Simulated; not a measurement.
# The cost of calculations on BSiHOF2

BSiHOF2 (SMILES FBO[Si]F) has 6 atoms, and is taken here as neutral and with spin multiplicity 1. A run at the MP2/def2-TZVPP level (180 basis functions) took 3.3 s, on 1 thread of an Intel Xeon 6975P-C (Granite Rapids). Every run below took under ten seconds.

Neighbour distances include: Si–F 1.65 Å, Si–O 1.68 Å, B–F 1.33 Å, B–O 1.35 Å. Single points, run with an electronic-structure code. Each run used 1 thread of an Intel Xeon 6975P-C (Granite Rapids).
- PBE0 (def2-TZVPD, 209 functions; also forces): 6.0 s; energy −589.74968 hartree, HOMO–LUMO gap 6.08 eV, dipole 1.41 D
- MP2 (def2-TZVPP, 180 functions; 9 frozen orbitals): 3.3 s; energy −589.19805 hartree, correlation energy −0.92009 hartree
- CCSD(T) (def2-SVP, 79 functions; 9 frozen orbitals): 2.6 s; energy −588.53737 hartree, correlation energy −0.74495 hartree

No ratio to PBE0/def2-TZVPD is drawn for MP2/def2-TZVPP or CCSD(T)/def2-SVP, since the runs differ in settings.

Another geometry was used too. Neighbour distances include: Si–F 1.63 Å, Si–O 1.61 Å, B–F 1.33 Å, B–O 1.31 Å. Single point, computed with an electronic-structure code. Settings: def2-SVP (79 functions); no search from other starts. r²SCAN-D4 took 0.89 s on 1 thread of an Intel Xeon 6975P-C (Granite Rapids). Result: energy −589.53242 hartree, HOMO–LUMO gap 4.47 eV.

The MP2/def2-TZVPP run was launched with `dft run input.yaml --threads 1 --pin off --max-ram 2610MiB --events-out events.jsonl --progress --plain --runs-dir runs`.

Each time is the wall time of a single run on a shared host, where other jobs can slow it. The program was a development build of December 2026, and later builds may differ in speed. Unless noted, its times include a search for a lower state from other starts. The results hold for the settings shown, and need not be converged.
